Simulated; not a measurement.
# How long does PBE0 take for C13H24?

C13H24 has 37 atoms, and is taken here with a charge of −1 and with spin multiplicity 2. A run at the PBE0-D4/def2-SVP level (302 basis functions) needed 62 s, on 4 threads of an Arm Neoverse V1. Every run below took under five minutes.

Neighbour distances: C–C 1.34 to 1.54 Å, C–H 1.09 to 1.11 Å. Single points, computed with an electronic-structure code. Settings: def2-SVP (302 functions); unrestricted; no search from other starts. Each one ran with 4 threads of an Arm Neoverse V1.
- PBE-D4 (started from an earlier run): 18 s; energy −508.68467 hartree
- PBE0-D4: 62 s; energy −508.76746 hartree

No cost ratio is given, since the runs differ in settings. The highest filled level lies above zero in at least one run, where the extra charge is then held only by the finite basis.

The PBE0-D4 run was launched with `dft run in.yaml --threads 4 --pin off --events-out ev --progress --plain --max-ram 6963MiB`.

Each time is the wall time of a single run on a shared host, where other jobs can slow it. The times of the program are those of a development build of December 2026. The results hold for the settings shown, and need not be converged.
